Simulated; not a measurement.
# Timings for SnH4Cl2: PBE and B3LYP

SnH4Cl2 has 7 atoms, and is taken here as neutral and with spin multiplicity 1. A geometry optimisation at the B3LYP/def2-mTZVP level (92 basis functions) took 49 s, on 2 threads of an Arm Neoverse V2. Every run below took under a minute.

Neighbour distances at the start: Sn–Cl 2.37 Å, Sn–H 1.70 to 1.73 Å, Cl–H 1.34 Å. No bond of normal length joins SnH3Cl and HCl, which come within 1.87 Å. Geometry optimisation, computed with an electronic-structure code. Settings: def2-mTZVP (92 functions); core potential. B3LYP took 49 s on 2 threads of an Arm Neoverse V2. Result: energy −1137.24575 hartree, dipole 3.90 D.

Neighbour distances at the start: Sn–Cl 2.38 Å, Sn–H 1.72 to 1.74 Å, Cl–H 1.34 Å. No bond of normal length joins SnH3Cl and HCl, which come within 1.86 Å. Geometry optimisation, run with an electronic-structure code. Settings: def2-SVP (82 functions); core potential. PBE took 57 s on 1 thread of an Arm Neoverse V1. Result: energy −1136.42743 hartree, dipole 3.50 D.

The B3LYP/def2-mTZVP run was launched with `dft run input.yaml --threads 2 --pin off --max-ram 3072MiB --backend cpu --events-out ev --progress --plain --runs-dir out`.

Each time is the wall time of a single run on a host shared with other jobs, which makes it rough. The program was a development build of December 2026, and later builds may differ in speed. Unless noted, its times include a search for a lower state from other starts. Results belong to these settings; their convergence is not shown here.
